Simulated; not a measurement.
# C3H8OSi at 2 levels of theory: results, times and hardware

C3H8OSi has 13 atoms, and is taken here with a charge of +1 and with spin multiplicity 2. A run at the B3LYP/aug-pcseg-2 level (418 basis functions) finished in 62 s, on 4 threads of an Arm Neoverse V1.

Neighbour distances include: Si–O 1.65 Å, C–O 1.43 Å, C–C 1.51 Å, Si–H 1.53 Å. Single point with forces, run with an electronic-structure code. Settings: aug-pcseg-2 (418 functions); unrestricted. BLYP-D3(BJ)-ATM took 18 s on 4 threads of an Arm Neoverse V1. Result: energy −483.56948 hartree.

Another geometry was used too. Neighbour distances: Si–O 2.06 Å, C–C 1.89 Å. No bond of normal length joins its 10 pieces, which come within 1.36 Å. The geometry need not be a minimum. Single point, computed with an electronic-structure code. Settings: aug-pcseg-2 (418 functions); unrestricted. B3LYP took 62 s on 4 threads of an Arm Neoverse V1. Result: energy −483.23819 hartree.

The B3LYP run was launched with `dft run in.yaml --threads 4 --pin off --events-out ev --progress --plain --max-ram 10444MiB`.

Times are wall-clock times, each measured once on a host shared with other jobs, which makes it rough. The times of the program are those of a development build of December 2026. Unless noted, its times include a search for a lower state from other starts. The results hold for the settings shown, and need not be converged.
